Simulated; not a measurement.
# What PBE and r²SCAN cost for TiGa

The system is a crystal of composition TiGa. A relaxation of cell and atoms at the r²SCAN level (2 atoms, 20×20×14 k mesh) took 1.9 min, on 1 thread of an Arm Neoverse V1.

Starting cell: 2 atoms, space group P4/mmm, edges of 2.796, 2.796 and 3.953 Å, angles of 90°, 15.45 Å³ per atom. Relaxations of cell and atoms, computed with an electronic-structure code. Settings: a 20×20×14 k mesh; no spin polarisation.

| Method | Basis | Relaxed volume (Å³/atom) | Gap (eV) | Wall time | Hardware | Notes |
| --- | --- | --- | --- | --- | --- | --- |
| PBE | PAW, 420 eV | 15.75 | none | 2.5 min | 1 thread, AMD EPYC (Zen 3) | also fields on a grid |
| r²SCAN | PAW, 500 eV | 15.43 | none | 1.9 min | 1 thread, Arm Neoverse V1 |  |

No cost ratio is given, since the runs differ in hardware and settings.

The r²SCAN run was launched with `dft run input.yaml --threads 1 --pin off --max-ram 2560MiB --backend cpu --events-out ev --progress --plain --runs-dir out`.

Each time is the wall time of a single run on a host shared with other jobs, which makes it rough. The program was a development build of December 2026, and later builds may differ in speed. The results hold for the settings shown, and need not be converged.
